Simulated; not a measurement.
# What PBE and r²SCAN cost for HgTe

The system is a crystal of composition HgTe with a charge of +1 per cell. A run at the r²SCAN level (6 atoms, 6×6×4 k mesh) needed 83 s, on 1 thread of an Intel Xeon at 2.5 GHz (Skylake/Cascade Lake). Every run below took under five minutes.

Cell: 6 atoms, space group P3_121, edges of 4.655, 4.655 and 10.423 Å, angles of 90°, 90° and 120°, 32.61 Å³ per atom. Single points with forces and stress, computed with an electronic-structure code. Settings: a 6×6×4 k mesh; no spin polarisation.
- PBE (plane waves to 420 eV with PAW): 61 s on 1 thread of an AMD EPYC (Zen 3); no gap, largest force 0.182 eV/Å
- PBEsol (plane waves to 420 eV with PAW): 28 s on 1 thread of an Intel Xeon Platinum 8259CL (Cascade Lake); no gap, largest force 0.042 eV/Å
- r²SCAN (plane waves to 500 eV with PAW): 83 s on 1 thread of an Intel Xeon at 2.5 GHz (Skylake/Cascade Lake); no gap, largest force 0.015 eV/Å

No ratio to PBE is drawn for r²SCAN, since the runs differ in hardware and settings.

The r²SCAN run was launched with `dft run input.yaml --threads 1 --pin off --max-ram 2560MiB --backend cpu --events-out ev --progress --plain --runs-dir out`.

Times are wall-clock times, each measured once on a shared host, where other jobs can slow it. The program was a development build of December 2026, and later builds may differ in speed. Results belong to these settings; their convergence is not shown here.
